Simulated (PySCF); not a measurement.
# What LC-ωPBE and PBE0 cost for C7H9NO

C7H9NO (SMILES C=C=C=CC(=O)N(C)C) has 18 atoms, and is taken here as neutral and with spin multiplicity 1. A TDDFT calculation at the PBE0/def2-SVPD level (255 basis functions) finished in 85 s in PySCF, on 1 thread of an Arm Neoverse N1.

Neighbour distances: C–O 1.22 Å, C–N 1.36 to 1.44 Å, C–C 1.26 to 1.48 Å, C–H 1.08 to 1.10 Å. TDDFT calculations with polarisability, run with PySCF 2.14.0 (with in-house routines). Settings: density fitting. Hardware for each run: 1 thread of an Arm Neoverse N1.
- LC-ωPBE (pcSseg-1, 198 functions; 1 singlet; Tamm–Dancoff; also fields on a grid): 80 s; lowest singlet excitation 3.94 eV, HOMO–LUMO gap 9.45 eV
- PBE0 (def2-SVPD, 255 functions; 6 singlets and 2 triplets): 85 s; lowest singlet excitation 3.56 eV, HOMO–LUMO gap 4.78 eV

No cost ratio is given, since the runs differ in settings.

Each time is the wall time of a single run on a host shared with other jobs, which makes it rough. Results belong to these settings; their convergence is not shown here.
